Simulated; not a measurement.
# C5H4Cl2O: results and run times by method

C5H4Cl2O (SMILES C=C1OC(=CCl)C1Cl) has 12 atoms, and is taken here as neutral and with spin multiplicity 1. A run at the r²SCAN-D4/def2-SVP level (140 basis functions) needed 0.90 s, on 4 threads of an Intel Xeon 6975P-C (Granite Rapids). Every run below took under ten seconds.

Neighbour distances: C–Cl 1.72 to 1.78 Å, C–O 1.38 to 1.40 Å, C–C 1.31 to 1.51 Å, C–H 1.07 to 1.09 Å. Single points, computed with an electronic-structure code. Each one ran with 4 threads of an Intel Xeon 6975P-C (Granite Rapids).
- r²SCAN-D4 (def2-SVP, 140 functions; no search from other starts): 0.90 s; energy −1187.78234 hartree
- HF (STO-3G, 52 functions): 0.14 s; energy −1172.25996 hartree

No cost ratio is given, since the runs differ in settings.

The r²SCAN-D4/def2-SVP run was launched with `dft run input.yaml --threads 4 --pin off --max-ram 7830MiB --events-out events.jsonl --progress --plain --runs-dir runs`.

Times are wall-clock times, each measured once on a host shared with other jobs, which makes it rough. The times of the program are those of a development build of December 2026. Unless noted, its times include a search for a lower state from other starts. The results hold for the settings shown, and need not be converged.
